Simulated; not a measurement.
# What PBE and r²SCAN cost for LiTl2GaF6

The system is a crystal of composition LiTl2GaF6. A run at the r²SCAN level (10 atoms, 6×6×6 k mesh) took 56 s, on 2 threads of an Arm Neoverse N1. Every run below took under a minute.

Cell: 10 atoms, space group Fm-3m, edges of 5.919 Å, angles of 60°, 14.66 Å³ per atom. Single points with forces and stress, computed with an electronic-structure code. Settings: no spin polarisation.

| Method | Basis | k mesh | Gap (eV) | Pressure (GPa) | Largest force (eV/Å) | Wall time | Hardware | Notes |
| --- | --- | --- | --- | --- | --- | --- | --- | --- |
| PBE | PAW, 420 eV | 4×4×4 | 4.30 | 0.1 | 0.025 | 4.3 s | 1 thread, Arm Neoverse V1 |  |
| r²SCAN | PAW, 500 eV | 6×6×6 | 4.78 | −4.0 | 0.388 | 56 s | 2 threads, Arm Neoverse N1 | also Bader charges and fields on a grid |

No cost ratio is given, since the runs differ in hardware and settings.

The r²SCAN run was launched with `dft run input.yaml --threads 2 --pin off --max-ram 4096MiB --backend cpu --events-out ev --progress --plain --runs-dir out`.

Each time is the wall time of a single run on a shared host, where other jobs can slow it. The times of the program are those of a development build of December 2026. Gaps are read on the k mesh, which can miss the band edges. Results belong to these settings; their convergence is not shown here.
